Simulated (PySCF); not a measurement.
# Timings for C2H7FOSi2: PBE, B3LYP and more

C2H7FOSi2 has 13 atoms, and is taken here as neutral and with spin multiplicity 1. An NMR calculation at the B3LYP/pcSseg-1 level (151 basis functions) took 11 s in PySCF, on 1 thread of an Arm Neoverse V2. Every run below took under a minute.

Neighbour distances include: Si–Si 2.62 Å, Si–F 1.63 Å, Si–O 1.67 Å, Si–C 1.89 to 1.90 Å. NMR calculations, run with PySCF 2.14.0 (with in-house routines). Settings: pcSseg-1 (151 functions); density fitting.

| Method | Mean C shielding (ppm) | Mean H shielding (ppm) | HOMO–LUMO gap (eV) | Wall time | Hardware |
| --- | --- | --- | --- | --- | --- |
| LDA | 165.1 | 28.27 | 5.66 | 13 s | 1 thread, Arm Neoverse V2 |
| PBE | 167.2 | 28.82 | 5.75 | 16 s | 1 thread, Arm Neoverse V2 |
| B3LYP | 167.9 | 29.18 | 7.55 | 11 s | 1 thread, Arm Neoverse V2 |
| PBE0 | 173.6 | 29.01 | 7.96 | 12 s | 1 thread, Arm Neoverse V1 |

At the same numerical settings on the same kind of machine, B3LYP took about 0.68 times as long as PBE. A ratio under one can come from fewer iterations or a quieter host. No ratio to PBE is drawn for PBE0, since the runs differ in hardware.

Each time is the wall time of a single run on a shared host, where other jobs can slow it. Results belong to these settings; their convergence is not shown here.
